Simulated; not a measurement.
# Y2Ge2O7 at 5 levels of theory: results, times and hardware

The system is a crystal of composition Y2Ge2O7. A run at the HSE06 level (11 atoms, 4×4×4 k mesh) took 90 s, on one NVIDIA H100 GPU and 2 threads of an AMD EPYC 7R13 (Zen 3). Every run below took under five minutes.

Cell: 11 atoms, space group C2/m, edges of 5.757, 5.757 and 4.956 Å, angles of 97.3°, 97.3° and 105.1°, 14.10 Å³ per atom. Single points with forces, stress and bands on a path, run with an electronic-structure code. Settings: no spin polarisation. Each run used one NVIDIA H100 GPU and 2 threads of an AMD EPYC 7R13 (Zen 3).
- PBE (plane waves to 420 eV with PAW; 6×6×6 mesh): 5.5 s; gap 4.17 eV, pressure 4.4 GPa, largest force 0.524 eV/Å
- r²SCAN (plane waves to 500 eV with PAW; 6×6×6 mesh): 7.8 s; gap 4.77 eV, pressure 0.0 GPa, largest force 0.003 eV/Å
- HSE06 (plane waves to 420 eV with PAW; 4×4×4 mesh; also fields on a grid): 90 s; gap 5.90 eV, pressure −0.5 GPa, largest force 0.066 eV/Å
- PBE0 (plane waves to 420 eV with PAW; 4×4×4 mesh; also fields on a grid): 77 s; gap 6.64 eV, pressure −0.5 GPa, largest force 0.063 eV/Å

No ratio to PBE is drawn for r²SCAN, HSE06 or PBE0, since the runs differ in settings.

Starting cell: 11 atoms, space group C2/m, edges of 5.808, 5.808 and 5.013 Å, angles of 97.5°, 97.5° and 105.4°, 14.48 Å³ per atom. Relaxations of cell and atoms, computed with an electronic-structure code. Settings: a 4×4×6 k mesh; no spin polarisation. Each one ran with one NVIDIA H100 GPU and 2 threads of an AMD EPYC 7R13 (Zen 3).
- PBEsol (plane waves to 420 eV with PAW; also fields on a grid): 42 s; relaxed volume 14.01 Å³/atom, gap 4.03 eV
- r²SCAN (plane waves to 500 eV with PAW): 29 s; relaxed volume 14.10 Å³/atom, gap 4.77 eV

No cost ratio is given, since the runs differ in settings.

Each time is the wall time of a single run on a shared host, where other jobs can slow it. Other jobs may have used the GPU too. The times of the program are those of a development build of December 2026. Gaps are read on the k mesh, which can miss the band edges. The results hold for the settings shown, and need not be converged.
